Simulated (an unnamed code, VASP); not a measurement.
# YSF: PBEsol and r²SCAN

The system is a crystal of composition YSF. A relaxation of cell and atoms at the r²SCAN+rVV10 level (6 atoms, 6×6×6 k mesh) took 81 s in the unnamed code, on 2 threads of an Arm Neoverse V1.

Starting cell: 6 atoms, space group R-3m, edges of 7.137 Å, angles of 36.3°, 19.05 Å³ per atom. Relaxation of cell and atoms, computed with the unnamed code. Settings: plane waves to 500 eV with PAW; a 6×6×6 k mesh; no spin polarisation. r²SCAN+rVV10 took 81 s on 2 threads of an Arm Neoverse V1. Result: relaxed volume 19.34 Å³/atom, gap 3.41 eV.

The cell is the same as at the start above. Single point with forces and stress, run with VASP 6.6.1. Settings: plane waves to 600 eV with PAW (F, S, Y_sv); a 6×6×6 k mesh; no spin polarisation; PBEsol with 1 MPI rank on an AMD EPYC (Zen 5). Result: gap 3.04 eV, pressure −0.1 GPa, largest force 0.039 eV/Å.

The r²SCAN+rVV10 run was launched with `dft run input.yaml --threads 2 --pin off --max-ram 2211MiB --backend cpu --events-out ev --progress --plain --runs-dir out`.

Times are wall-clock times, each measured once on a host shared with other jobs, which makes it rough. The times of the unnamed code are those of a development build of December 2026. Gaps are read on the k mesh, which can miss the band edges. Results belong to these settings; their convergence is not shown here.
